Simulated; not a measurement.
C16H8: results and run times by method

C16H8 (SMILES c1cc2c1cc1ccc3cc4ccc2c1c34) has 24 atoms, and is taken here as neutral and with spin multiplicity 1. A run at the RPA@PBE/def2-SVP level (264 basis functions) finished in 21 s, on 6 threads of an Intel Xeon at 2.5 GHz, building on an earlier run. Every run below took under five minutes.

Neighbour distances: C–C 1.33 to 1.54 Å, C–H 1.09 to 1.10 Å. Single points, computed with an electronic-structure code. Settings: no search from other starts. Hardware for each run: 6 threads of an Intel Xeon at 2.5 GHz.

Method             Basis                     Energy (hartree)  Correlation energy (hartree)  HOMO–LUMO gap (eV)  Dipole (D)  Wall time  Notes
PBE-D4             def2-SVP (264 functions)  −613.16479        –                             1.24                –           9.0 s      started from an earlier run
r²SCAN-D3(BJ)-ATM  STO-3G (88 functions)     −606.52799        –                             –                   1.06        6.5 s      density fitting; also forces
HF                 6-31G (160 functions)     −610.07207        –                             7.02                –           6.5 s
B3LYP-D4           6-31G (160 functions)     −614.20966        –                             2.28                –           8.5 s
PBE0-D4            def2-SVP (264 functions)  −613.19499        –                             2.53                –           15 s       started from an earlier run
B2PLYP             6-31G* (240 functions)    −613.64925        –                             –                   –           66 s       16 frozen orbitals; also forces
MP2                def2-SVP (264 functions)  −611.91856        −2.05908                      –                   –           38 s       16 frozen orbitals; started from an earlier run
RPA@PBE            def2-SVP (264 functions)  −612.89279        −3.16423                      –                   –           21 s       16 frozen orbitals; started from an earlier run

On like hardware and at like settings, B3LYP-D4/6-31G took about 1.3 times as long as HF/6-31G. No ratio to HF/6-31G is drawn for the other higher levels, since the runs differ in settings.

The RPA@PBE/def2-SVP run was launched with:
    dft run in.yaml --threads 6 --pin off --events-out ev --progress --plain --max-ram 7833MiB

Each time is the wall time of a single run on a host shared with other jobs, which makes it rough. The times of the program are those of a development build of December 2026. Results belong to these settings; their convergence is not shown here.
